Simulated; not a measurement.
# B2SiNH5O: results and run times by method

B2SiNH5O has 10 atoms, and is taken here with a charge of +1 and with spin multiplicity 2. A run at the RPA@HF/cc-pVTZ-DK level (224 basis functions) took 9.0 s, on 2 threads of an Arm Neoverse V2. Every run below took under a minute.

Neighbour distances include: Si–O 1.65 Å, B–Si 2.01 Å, B–N 1.43 Å, Si–H 1.49 Å. Single point, computed with an electronic-structure code. Settings: aug-cc-pVTZ (349 functions); unrestricted. HSE06 took 23 s on 2 threads of an Arm Neoverse V2. Result: energy −471.63979 hartree.

Another geometry was used too. Neighbour distances include: Si–O 1.66 Å, B–Si 2.01 to 2.07 Å, B–N 1.38 to 1.42 Å, Si–H 1.49 Å. The geometry need not be a minimum. Single point, computed with an electronic-structure code. Settings: cc-pVTZ-DK (224 functions); unrestricted. RPA@HF (9 frozen orbitals) took 9.0 s on 2 threads of an Arm Neoverse V2. Result: energy −471.94177 hartree, correlation energy −0.87854 hartree.

The RPA@HF/cc-pVTZ-DK run was launched with `dft run in.yaml --threads 2 --pin off --events-out ev --progress --plain --max-ram 4352MiB`.

Each time is the wall time of a single run on a shared host, where other jobs can slow it. The program was a development build of December 2026, and later builds may differ in speed. Unless noted, its times include a search for a lower state from other starts. The results hold for the settings shown, and need not be converged.
